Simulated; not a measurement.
# GePNH3F: results and run times by method

GePNH3F (SMILES [F][Ge-]=[NH+]P) has 7 atoms, and is taken here as neutral and with spin multiplicity 1. A run at the CCSD(T)/def2-TZVP level (165 basis functions) needed 17 s, on 2 threads of an Intel Xeon 6975P-C (Granite Rapids).

Neighbour distances include: Ge–F 1.77 Å, Ge–N 1.83 Å, P–N 1.73 Å, P–H 1.43 to 1.44 Å. Single points, computed with an electronic-structure code. Each one ran with 2 threads of an Intel Xeon 6975P-C (Granite Rapids).

| Method | Basis | Energy (hartree) | Correlation energy (hartree) | HOMO–LUMO gap (eV) | Dipole (D) | Wall time | Notes |
| --- | --- | --- | --- | --- | --- | --- | --- |
| PBE0 | def2-TZVPD (201 functions) | −2574.33948 | – | 5.27 | 1.51 | 3.9 s | also forces |
| CCSD(T) | def2-TZVP (165 functions) | −2572.76478 | −0.88983 | – | – | 17 s | 16 frozen orbitals |

No ratio is drawn from the two times, since the runs differ in settings.

Another geometry was used too. Neighbour distances include: Ge–F 1.83 Å, Ge–N 1.84 Å, P–N 1.71 Å, P–H 1.41 Å. Single point, run with an electronic-structure code. Settings: def2-SVP (93 functions); no search from other starts. r²SCAN-D4 took 0.82 s on 2 threads of an Intel Xeon 6975P-C (Granite Rapids). Result: energy −2574.20562 hartree, HOMO–LUMO gap 4.27 eV.

The CCSD(T)/def2-TZVP run was launched with `dft run input.yaml --threads 2 --pin off --max-ram 4350MiB --events-out events.jsonl --progress --plain --runs-dir runs`.

Times are wall-clock times, each measured once on a host shared with other jobs, which makes it rough. The times of the program are those of a development build of December 2026. Unless noted, its times include a search for a lower state from other starts. Results belong to these settings; their convergence is not shown here.
